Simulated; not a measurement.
# CH6OSiTe: results and run times by method

CH6OSiTe (SMILES C[SiH2]O[TeH]) has 10 atoms, and is taken here as neutral and with spin multiplicity 1. A run at the r²SCAN-D4/def2-SVP level (102 basis functions) finished in 2.9 s, on 2 threads of an Intel Xeon at 2.5 GHz (Skylake/Cascade Lake).

Neighbour distances include: Te–O 1.99 Å, Si–O 1.63 Å, Si–C 1.90 Å, Te–H 1.64 Å. Single points, run with an electronic-structure code. Each run used 2 threads of an Intel Xeon at 2.5 GHz (Skylake/Cascade Lake).
- r²SCAN-D4 (def2-SVP, 102 functions; no search from other starts; core potential): 2.9 s; energy −674.29249 hartree
- HF (STO-3G, 52 functions): 1.1 s; energy −6947.47625 hartree

No ratio is drawn from the two times, since the runs differ in settings.

The r²SCAN-D4/def2-SVP run was launched with `dft run input.yaml --threads 2 --pin off --max-ram 4350MiB --events-out events.jsonl --progress --plain --runs-dir runs`.

Each time is the wall time of a single run on a host shared with other jobs, which makes it rough. The program was a development build of December 2026, and later builds may differ in speed. Unless noted, its times include a search for a lower state from other starts. Results belong to these settings; their convergence is not shown here.
